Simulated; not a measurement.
# Sc3Pb at 2 levels of theory: results, times and hardware

The system is a crystal of composition Sc3Pb. A run at the r²SCAN level (4 atoms, 4×4×4 k mesh) finished in 6.1 s, on 1 thread of an Arm Neoverse V2.

Starting cell: 4 atoms, space group Pm-3m, edges of 4.544 Å, angles of 90°, 23.46 Å³ per atom. Relaxation of cell and atoms, run with an electronic-structure code. Settings: plane waves to 420 eV with PAW; a 10×10×10 k mesh; no spin polarisation. PBE took 23 s on 1 thread of an Intel Xeon Platinum 8581C (Emerald Rapids). Result: relaxed volume 23.77 Å³/atom, no gap.

Another cell: 4 atoms, space group Pm-3m, edges of 4.540 Å, angles of 90°, 23.40 Å³ per atom. Single point with forces, stress and fields on a grid, computed with an electronic-structure code. Settings: plane waves to 500 eV with PAW; a 4×4×4 k mesh; no spin polarisation. r²SCAN took 6.1 s on 1 thread of an Arm Neoverse V2. Result: no gap, pressure 0.6 GPa.

The r²SCAN run was launched with `dft run input.yaml --threads 1 --pin off --max-ram 2560MiB --backend cpu --events-out ev --progress --plain --runs-dir out`.

Times are wall-clock times, each measured once on a shared host, where other jobs can slow it. The times of the program are those of a development build of December 2026. Results belong to these settings; their convergence is not shown here.
